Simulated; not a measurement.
# TiOBr: results and run times by method

The system is a crystal of composition TiOBr. A run at the HSE06 level (6 atoms, 8×6×4 k mesh) took 16 min, on 8 threads of an Intel Xeon at 2.7 GHz.

Cell: 6 atoms, space group Pmmn, edges of 3.344, 3.992 and 7.939 Å, angles of 90°, 17.67 Å³ per atom. Single points with forces, stress, bands on a path, DOS, populations and fields on a grid, run with an electronic-structure code. Settings: plane waves to 420 eV with PAW; no spin polarisation.
- PBE-D3(BJ) (10×10×4 mesh; also Bader charges): 37 s on 4 threads of an Arm Neoverse V1; no gap, pressure 0.0 GPa, largest force 0.003 eV/Å
- HSE06 (8×6×4 mesh): 16 min on 8 threads of an Intel Xeon at 2.7 GHz; no gap, pressure −0.8 GPa, largest force 0.241 eV/Å

No cost ratio is given, since the runs differ in hardware and settings.

The HSE06 run was launched with `dft run input.yaml --threads 8 --pin off --max-ram 22528MiB --backend cpu --events-out ev --progress --plain --runs-dir out`.

Times are wall-clock times, each measured once on a host shared with other jobs, which makes it rough. The program was a development build of December 2026, and later builds may differ in speed. Results belong to these settings; their convergence is not shown here.
